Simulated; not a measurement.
# Be2IrNi: results and run times by method

The system is a crystal of composition Be2IrNi. A relaxation of cell and atoms at the r²SCAN level (4 atoms, 14×14×14 k mesh) finished in 50 s, on 1 thread of an Arm Neoverse V1.

Starting cell: 4 atoms, space group Fm-3m, edges of 3.835 Å, angles of 60°, 9.97 Å³ per atom. Relaxations of cell and atoms, computed with an electronic-structure code. Settings: a 14×14×14 k mesh; no spin polarisation. Hardware for each run: 1 thread of an Arm Neoverse V1.
- PBE (plane waves to 420 eV with PAW): 20 s; relaxed volume 9.98 Å³/atom, no gap
- r²SCAN (plane waves to 500 eV with PAW): 50 s; relaxed volume 9.77 Å³/atom, no gap

No cost ratio is given, since the runs differ in settings.

The r²SCAN run was launched with `dft run input.yaml --threads 1 --pin off --max-ram 2560MiB --backend cpu --events-out ev --progress --plain --runs-dir out`.

Times are wall-clock times, each measured once on a host shared with other jobs, which makes it rough. The program was a development build of December 2026, and later builds may differ in speed. Results belong to these settings; their convergence is not shown here.
